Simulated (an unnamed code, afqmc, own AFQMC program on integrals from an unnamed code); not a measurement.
# The cost of calculations on C2H8AlCl2N

C2H8AlCl2N has 14 atoms, and is taken here as neutral and with spin multiplicity 1. A run at the CCSD(T)/def2-TZVPP level (331 basis functions) took 15 s in the unnamed code, on one NVIDIA H100 GPU and 1 thread of an AMD EPYC 7R13 (Zen 3).

Neighbour distances include: Al–Cl 2.15 Å, Al–N 2.03 Å, Al–C 1.95 Å, C–N 1.47 Å. Single points, computed with the unnamed code. Each run used one NVIDIA H100 GPU and 1 thread of an AMD EPYC 7R13 (Zen 3).

| Method | Basis | Energy (hartree) | Correlation energy (hartree) | Wall time | Notes |
| --- | --- | --- | --- | --- | --- |
| PBE | def2-TZVP (252 functions) | −1298.19059 | – | 9.0 s | unrestricted |
| r²SCAN | def2-TZVP (252 functions) | −1298.72940 | – | 6.5 s | unrestricted |
| HF | def2-SVP (136 functions) | −1295.50597 | – | 3.0 s | unrestricted |
| B3LYP | def2-TZVP (252 functions) | −1298.95372 | – | 6.0 s | unrestricted |
| PBE0 | def2-TZVP (252 functions) | −1298.31384 | – | 8.5 s | unrestricted |
| ωB97M-V | def2-TZVP (252 functions) | −1298.76191 | – | 6.5 s | unrestricted |
| B2PLYP | def2-TZVP (252 functions) | −1298.38906 | – | 6.5 s | 18 frozen orbitals; unrestricted |
| MP2 | def2-QZVPP (621 functions) | −1297.21736 | −1.12420 | 8.0 s | 18 frozen orbitals |
| CCSD(T) | def2-TZVPP (331 functions) | −1297.20832 | −1.15417 | 15 s | 18 frozen orbitals |

No ratio to PBE/def2-TZVP is drawn for the higher levels, because of different settings or searches for a lower state.

The geometry is the same as above. Single point, run with afqmc (an in-house AFQMC program). Settings: def2-SVP (136 functions); 38 correlated electrons; integrals made beforehand. AFQMC/HF (phaseless, with the HF trial state; statistical error 1.83 millihartree) result: energy −1296.39626 hartree.

Another geometry was used too. Neighbour distances include: Al–Cl 2.14 Å, Al–N 2.01 Å, Al–C 1.95 Å, C–N 1.47 Å. Single points, computed with the unnamed code. Settings: def2-TZVPP (331 functions). Each run used 4 threads of an Arm Neoverse V2.

| Method | Energy (hartree) | Correlation energy (hartree) | HOMO–LUMO gap (eV) | Wall time | Notes |
| --- | --- | --- | --- | --- | --- |
| BLYP-D4 | −1298.84362 | – | 5.53 | 3.8 s |  |
| RPA@PBE | −1297.72350 | −1.73092 | – | 11 s | 18 frozen orbitals |

At the same numerical settings on the same kind of machine, RPA@PBE took about 2.8 times as long as BLYP-D4.

The CCSD(T)/def2-TZVPP run was launched with `dft run in.yaml --threads 1 --pin off --events-out ev --progress --plain --max-ram 24576MiB --backend cuda --devices 0, --max-vram 18GiB`.

Times are wall-clock times, each measured once on a shared host, where other jobs can slow it. Other jobs may have used the GPU too. The unnamed code was a development build of December 2026, and later builds may differ in speed. Unless noted, its times include a search for a lower state from other starts. The results hold for the settings shown, and need not be converged.
